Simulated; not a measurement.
# Timings for CH4Ga2: HF and r²SCAN

CH4Ga2 has 7 atoms, and is taken here as neutral and with spin multiplicity 1. A run at the r²SCAN-D4/def2-SVP level (98 basis functions) needed 1.7 s, on 2 threads of an Intel Xeon 6975P-C (Granite Rapids).

Neighbour distances: Ga–C 2.20 Å, C–H 1.10 to 1.11 Å. No bond of normal length joins CH3Ga, Ga and H, which come within 2.06 Å. Single points, computed with an electronic-structure code. Hardware for each run: 2 threads of an Intel Xeon 6975P-C (Granite Rapids).
- r²SCAN-D4 (def2-SVP, 98 functions; no search from other starts): 1.7 s; energy −3889.57939 hartree, HOMO–LUMO gap 2.25 eV
- HF (STO-3G, 45 functions): 2.2 s; energy −3841.25204 hartree

No cost ratio is given, since the runs differ in settings.

The r²SCAN-D4/def2-SVP run was launched with `dft run input.yaml --threads 2 --pin off --max-ram 4350MiB --events-out events.jsonl --progress --plain --runs-dir runs`.

Each time is the wall time of a single run on a host shared with other jobs, which makes it rough. The program was a development build of December 2026, and later builds may differ in speed. Unless noted, its times include a search for a lower state from other starts. The results hold for the settings shown, and need not be converged.
